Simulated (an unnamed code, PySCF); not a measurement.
# The cost of calculations on C5H2BrN3

C5H2BrN3 (SMILES N#Cc1cc(Br)cnn1) has 11 atoms, and is taken here as neutral and with spin multiplicity 1. An NMR calculation at the PBE0/pcSseg-1 level (187 basis functions) finished in PySCF.

Neighbour distances include: C–Br 1.90 Å, N–N 1.29 Å, C–N 1.14 to 1.33 Å, C–C 1.38 to 1.42 Å. Single points, run with the unnamed code. Each run used 2 threads of an Intel Xeon at 2.7 GHz.

| Method | Basis | Energy (hartree) | HOMO–LUMO gap (eV) | Wall time | Notes |
| --- | --- | --- | --- | --- | --- |
| r²SCAN-D4 | def2-SVP (154 functions) | −2929.29138 | 2.83 | 3.6 s | no search from other starts |
| HF | STO-3G (60 functions) | −2893.98958 | – | 0.77 s |  |

No ratio is drawn from the two times, since the runs differ in settings.

Neighbour distances include: C–Br 1.90 Å, N–N 1.29 Å, C–N 1.14 to 1.33 Å, C–C 1.38 to 1.42 Å. NMR calculation with field gradients and fields on a grid, run with PySCF 2.14.0 (with in-house routines). Settings: pcSseg-1 (187 functions); density fitting; PBE0. Result: mean C shielding 43.6 ppm, mean H shielding 22.85 ppm, HOMO–LUMO gap 5.02 eV.

The r²SCAN-D4/def2-SVP run was launched with `dft run input.yaml --threads 2 --pin off --max-ram 5220MiB --events-out events.jsonl --progress --plain --runs-dir runs`.

Times are wall-clock times, each measured once on a host shared with other jobs, which makes it rough. The unnamed code was a development build of December 2026, and later builds may differ in speed. Unless noted, its times include a search for a lower state from other starts. The results hold for the settings shown, and need not be converged.
